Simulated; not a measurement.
# How long does CCSD(T) take for C2Cl2N2O2Zr?

C2Cl2N2O2Zr has 9 atoms, and is taken here with a charge of +1 and with spin multiplicity 2. A run at the CCSD(T)/def2-TZVPP level (326 basis functions) took 5.9 min, on one NVIDIA H100 GPU and 2 threads of an AMD EPYC 7R13 (Zen 3). Every run below took under ten minutes.

Neighbour distances: Zr–Cl 2.33 Å, Zr–N 2.01 Å, C–O 1.16 Å, C–N 1.21 Å. Single points, computed with an electronic-structure code. Settings: unrestricted; core potential. Hardware for each run: one NVIDIA H100 GPU and 2 threads of an AMD EPYC 7R13 (Zen 3).

| Method | Basis | Energy (hartree) | Correlation energy (hartree) | Wall time | Notes |
| --- | --- | --- | --- | --- | --- |
| PBE-D4 | def2-TZVPP (326 functions) | −1303.01759 | – | 29 s |  |
| r²SCAN-D4 | def2-TZVPP (326 functions) | −1303.52049 | – | 67 s |  |
| B3LYP-D4 | def2-TZVPP (326 functions) | −1303.76512 | – | 18 s |  |
| PBE0-D4 | def2-TZVPP (326 functions) | −1303.02157 | – | 19 s |  |
| ωB97M-V | def2-TZVPP (326 functions) | −1303.47227 | – | 26 s |  |
| B2PLYP | def2-TZVPP (326 functions) | −1303.12947 | – | 19 s | 16 frozen orbitals |
| MP2 | def2-QZVPP (563 functions) | −1301.98806 | −1.93638 | 75 s | 16 frozen orbitals |
| CCSD(T) | def2-TZVPP (326 functions) | −1301.91065 | −1.90253 | 5.9 min | 16 frozen orbitals |

No ratio to PBE-D4/def2-TZVPP is drawn for the higher levels, because of different settings or searches for a lower state. ⟨S²⟩ of the unrestricted determinant reaches 0.91, against 0.75 for a pure spin state.

The CCSD(T)/def2-TZVPP run was launched with `dft run in.yaml --threads 2 --pin off --events-out ev --progress --plain --max-ram 32768MiB --backend cuda --devices 0, --max-vram 18GiB`.

Times are wall-clock times, each measured once on a shared host, where other jobs can slow it. Other jobs may have used the GPU too. The program was a development build of December 2026, and later builds may differ in speed. Unless noted, its times include a search for a lower state from other starts. The results hold for the settings shown, and need not be converged.
